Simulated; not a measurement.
# How long does CCSD(T) take for C4H3F5?

C4H3F5 has 12 atoms, and is taken here with a charge of +1 and with spin multiplicity 2. A run at the CCSD(T)/def2-TZVPP level (321 basis functions) took 4.1 min, on one NVIDIA H100 GPU and 2 threads of an AMD EPYC 7R13 (Zen 3). Every run below took under five minutes.

Neighbour distances: C–F 1.34 to 1.35 Å, C–C 1.53 to 1.54 Å, C–H 1.09 Å. Single points, run with an electronic-structure code. Settings: unrestricted. Hardware for each run: one NVIDIA H100 GPU and 2 threads of an AMD EPYC 7R13 (Zen 3).

| Method | Basis | Energy (hartree) | Correlation energy (hartree) | Wall time | Notes |
| --- | --- | --- | --- | --- | --- |
| PBE-D4 | def2-TZVPP (321 functions) | −652.65083 | – | 15 s |  |
| r²SCAN-D4 | def2-TZVPP (321 functions) | −653.00492 | – | 13 s |  |
| B3LYP-D4 | def2-TZVPP (321 functions) | −653.28361 | – | 11 s |  |
| PBE0-D4 | def2-TZVPP (321 functions) | −652.63159 | – | 14 s |  |
| ωB97M-V | def2-TZVPP (321 functions) | −653.09862 | – | 17 s |  |
| B2PLYP | def2-TZVPP (321 functions) | −652.87040 | – | 15 s | 9 frozen orbitals |
| MP2 | def2-QZVPP (603 functions) | −652.26952 | −2.02828 | 38 s | 9 frozen orbitals |
| CCSD(T) | def2-TZVPP (321 functions) | −652.17756 | −1.96372 | 4.1 min | 9 frozen orbitals |

No ratio to PBE-D4/def2-TZVPP is drawn for the higher levels, because of different settings or searches for a lower state. The T1 diagnostic reaches 0.052, so coupled cluster is less dependable here than usual.

The CCSD(T)/def2-TZVPP run was launched with `dft run in.yaml --threads 2 --pin off --events-out ev --progress --plain --max-ram 32768MiB --backend cuda --devices 0, --max-vram 18GiB`.

Each time is the wall time of a single run on a shared host, where other jobs can slow it. Other jobs may have used the GPU too. The times of the program are those of a development build of December 2026. Unless noted, its times include a search for a lower state from other starts. Results belong to these settings; their convergence is not shown here.
